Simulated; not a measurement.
# GeSe2: results and run times by method

The system is a crystal of composition GeSe2. A run at the HSE06 level (6 atoms, 2×2×4 k mesh) finished in 76 s, on one NVIDIA H100 GPU and 2 threads of an AMD EPYC 7R13 (Zen 3).

Cell: 6 atoms, space group P4_2/mnm, edges of 6.225, 6.225 and 3.700 Å, angles of 90°, 23.90 Å³ per atom. Single points with forces and stress, computed with an electronic-structure code. Settings: no spin polarisation.

| Method | Basis | k mesh | Gap (eV) | Pressure (GPa) | Largest force (eV/Å) | Wall time | Hardware | Notes |
| --- | --- | --- | --- | --- | --- | --- | --- | --- |
| PBE | PAW, 420 eV | 4×4×8 | none | 2.2 | 0.266 | 8.9 s | 2 threads, AMD EPYC 7R13 (Zen 3) | also bands on a path |
| r²SCAN | PAW, 500 eV | 4×4×8 | none | 0.0 | 0.003 | 11 s | 2 threads, AMD EPYC 7R13 (Zen 3) | also bands on a path |
| HSE06 | PAW, 420 eV | 2×2×4 | none | −0.8 | 0.223 | 76 s | 1 × NVIDIA H100 + 2 threads, AMD EPYC 7R13 (Zen 3) | also bands on a path and fields on a grid |
| PBE0 | PAW, 420 eV | 2×2×4 | 1.16 | −1.0 | 0.258 | 58 s | 1 × NVIDIA H100 + 2 threads, AMD EPYC 7R13 (Zen 3) |  |

No ratio to PBE is drawn for r²SCAN, HSE06 or PBE0, since the runs differ in hardware or settings.

Starting cell: 6 atoms, space group P4_2/mnm, edges of 6.161, 6.161 and 3.852 Å, angles of 90°, 24.36 Å³ per atom. Relaxations of cell and atoms, computed with an electronic-structure code. Settings: a 4×4×6 k mesh; no spin polarisation. Hardware for each run: 2 threads of an AMD EPYC 7R13 (Zen 3).

| Method | Basis | Relaxed volume (Å³/atom) | Gap (eV) | Wall time | Notes |
| --- | --- | --- | --- | --- | --- |
| PBEsol | PAW, 420 eV | 23.12 | none | 17 s |  |
| r²SCAN | PAW, 500 eV | 23.90 | none | 69 s | also fields on a grid |

No cost ratio is given, since the runs differ in settings.

The r²SCAN (relaxation) run was launched with `dft run input.yaml --threads 2 --pin off --max-ram 20275MiB --backend cpu --events-out ev --progress --plain --runs-dir out`.

Times are wall-clock times, each measured once on a host shared with other jobs, which makes it rough. Other jobs may have used the GPU too. The times of the program are those of a development build of December 2026. Gaps are read on the k mesh, which can miss the band edges. The 2×2×4 mesh is coarse, and a denser one would cost more. Results belong to these settings; their convergence is not shown here.
